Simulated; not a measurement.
# Zn16O17: results and run times by method

The system is a supercell of composition Zn16O17. A run at the HSE06 level (33 atoms, 1×1×1 shifted k mesh) took 39 s, on 8 threads of an Arm Neoverse V2.

Cell: 33 atoms, edges of 6.560, 6.560 and 10.588 Å, angles of 90°, 90° and 120°, 11.96 Å³ per atom. Single points with forces, run with an electronic-structure code. Settings: no spin polarisation. Each one ran with 8 threads of an Arm Neoverse V2.

| Method | Basis | k mesh | Gap (eV) | Largest force (eV/Å) | Wall time |
| --- | --- | --- | --- | --- | --- |
| LDA | PAW (an earlier set), 420 eV | 1×1×1 shifted | 2.01 | 0.232 | 2.7 s |
| PBE | PAW (an earlier set), 420 eV | 2×2×2 shifted | 1.72 | 0.140 | 8.0 s |
| r²SCAN | PAW (an earlier set), 500 eV | 1×1×1 shifted | 2.46 | 0.137 | 5.3 s |
| HSE06 | PAW (an earlier set), 420 eV | 1×1×1 shifted | 3.85 | 0.785 | 39 s |

With matching settings and hardware, HSE06 took about 14 times as long as LDA. No ratio to LDA is drawn for r²SCAN, since the runs differ in settings. The gap is 1.84 eV wider with HSE06 than with LDA. At one k point in this cell, the results of HSE06 may be off.

The HSE06 run was launched with `dft run input.yaml --threads 8 --pin off --max-ram 18841MiB --backend cpu --events-out ev --progress --plain --runs-dir out`.

Each time is the wall time of a single run on a host shared with other jobs, which makes it rough. The times of the program are those of a development build of December 2026. Gaps lie between the cell's highest filled and lowest empty level on the k mesh. The 1×1×1 mesh is coarse, and a denser one would cost more. Results belong to these settings; their convergence is not shown here.
